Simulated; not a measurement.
B6F3 at 11 levels of theory: results, times and hardware

B6F3 has 9 atoms, and is taken here as neutral and with spin multiplicity 2. A run at the CCSD(T)/def2-SVP level (126 basis functions) took 69 s, on 4 threads of an Arm Neoverse V2, building on an earlier run. Every run below took under five minutes.

Neighbour distances: B–F 1.30 to 1.33 Å, B–B 1.54 to 2.04 Å. Single points, computed with an electronic-structure code. Settings: unrestricted; no search from other starts. Each run used 4 threads of an Arm Neoverse V2.

Method      Basis                      Energy (hartree)  Correlation energy (hartree)  Dipole (D)  Wall time  Notes
BLYP-D4     def2-TZVP (279 functions)  −448.75421        –                             –           5.0 s      started from an earlier run
PBE-D4      def2-TZVP (279 functions)  −448.31882        –                             1.66        5.5 s      started from an earlier run; also forces
B97M-V      def2-TZVP (279 functions)  −448.79916        –                             –           15 s       started from an earlier run
r²SCAN-D4   def2-TZVP (279 functions)  −448.60883        –                             –           9.0 s      started from an earlier run
HF          6-31G (81 functions)       −446.21516        –                             –           0.65 s
B3LYP-D4    6-31G (81 functions)       −448.52748        –                             –           1.8 s
PBE0-D4     def2-TZVP (279 functions)  −448.32907        –                             –           9.0 s      started from an earlier run
r²SCANh-D4  def2-TZVP (279 functions)  −448.58416        –                             –           13 s       started from an earlier run
MP2         def2-TZVP (279 functions)  −447.86242        −1.30171                      –           9.0 s      9 frozen orbitals; started from an earlier run
RPA@PBE     def2-TZVP (279 functions)  −448.49320        −2.02717                      –           11 s       9 frozen orbitals; started from an earlier run
CCSD(T)     def2-SVP (126 functions)   −447.12263        −1.10223                      –           69 s       9 frozen orbitals; started from an earlier run

No ratio to PBE-D4/def2-TZVP is drawn for the higher levels, since the runs differ in settings. ⟨S²⟩ of the unrestricted determinant reaches 0.92, against 0.75 for a pure spin state.

The CCSD(T)/def2-SVP run was launched with:
    dft run in.yaml --threads 4 --pin off --events-out ev --progress --plain --max-ram 4787MiB

Times are wall-clock times, each measured once on a host shared with other jobs, which makes it rough. The times of the program are those of a development build of December 2026. Results belong to these settings; their convergence is not shown here.
